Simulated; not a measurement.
# The cost of calculations on C3H6N

C3H6N has 10 atoms, and is taken here with a charge of +1 and with spin multiplicity 1. A run at the CCSD(T)/def2-TZVPP level (208 basis functions) needed 24 s, on 2 threads of an AMD EPYC 9R45 (Zen 5). Every run below took under a minute.

Neighbour distances: C–N 1.29 Å, C–C 1.34 to 1.43 Å, N–H 1.01 Å, C–H 1.08 to 1.09 Å. Single points, computed with an electronic-structure code. Settings: def2-TZVPP (208 functions). Hardware for each run: 2 threads of an AMD EPYC 9R45 (Zen 5).

| Method | Energy (hartree) | Correlation energy (hartree) | HOMO–LUMO gap (eV) | Wall time | Notes |
| --- | --- | --- | --- | --- | --- |
| PBE-D4 | −172.24141 | – | – | 0.90 s |  |
| r²SCAN-D4 | −172.35863 | – | – | 1.5 s |  |
| B3LYP-D4 | −172.47873 | – | – | 1.1 s |  |
| PBE0-D4 | −172.25616 | – | 5.69 | 1.1 s |  |
| ωB97M-V | −172.37950 | – | – | 3.0 s |  |
| CCSD(T) | −172.09279 | −0.73330 | – | 24 s | 4 frozen orbitals |

At the same numerical settings on the same kind of machine, ωB97M-V took about 2.0 times as long as r²SCAN-D4, and CCSD(T) about 16 times.

The CCSD(T) run was launched with `dft run in.yaml --threads 2 --pin off --events-out ev --progress --plain --max-ram 4352MiB`.

Times are wall-clock times, each measured once on a host shared with other jobs, which makes it rough. The program was a development build of December 2026, and later builds may differ in speed. Unless noted, its times include a search for a lower state from other starts. Results belong to these settings; their convergence is not shown here.
